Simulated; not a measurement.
# Timings for CH7BeGaS: PBE0, CCSD(T) and more

CH7BeGaS has 11 atoms, and is taken here as neutral and with spin multiplicity 1. A run at the CCSD(T)/def2-SVP level (108 basis functions) needed 6.3 s, on 2 threads of an Intel Xeon 6975P-C (Granite Rapids). Every run below took under ten seconds.

Neighbour distances include: Ga–S 2.42 Å, Be–Ga 2.51 Å, Be–S 2.13 Å, Be–C 1.69 Å. Single points, computed with an electronic-structure code. Each one ran with 2 threads of an Intel Xeon 6975P-C (Granite Rapids).
- PBE0 (def2-TZVPD, 222 functions; also forces): 6.0 s; energy −2379.70988 hartree, HOMO–LUMO gap 6.99 eV, dipole 0.91 D
- MP2 (def2-TZVPP, 238 functions; 15 frozen orbitals): 4.5 s; energy −2378.12319 hartree, correlation energy −0.69210 hartree
- CCSD(T) (def2-SVP, 108 functions; 15 frozen orbitals): 6.3 s; energy −2377.59277 hartree, correlation energy −0.61173 hartree

No ratio to PBE0/def2-TZVPD is drawn for MP2/def2-TZVPP or CCSD(T)/def2-SVP, since the runs differ in settings.

The CCSD(T)/def2-SVP run was launched with `dft run input.yaml --threads 2 --pin off --max-ram 4350MiB --events-out events.jsonl --progress --plain --runs-dir runs`.

Times are wall-clock times, each measured once on a host shared with other jobs, which makes it rough. The times of the program are those of a development build of December 2026. Unless noted, its times include a search for a lower state from other starts. Results belong to these settings; their convergence is not shown here.
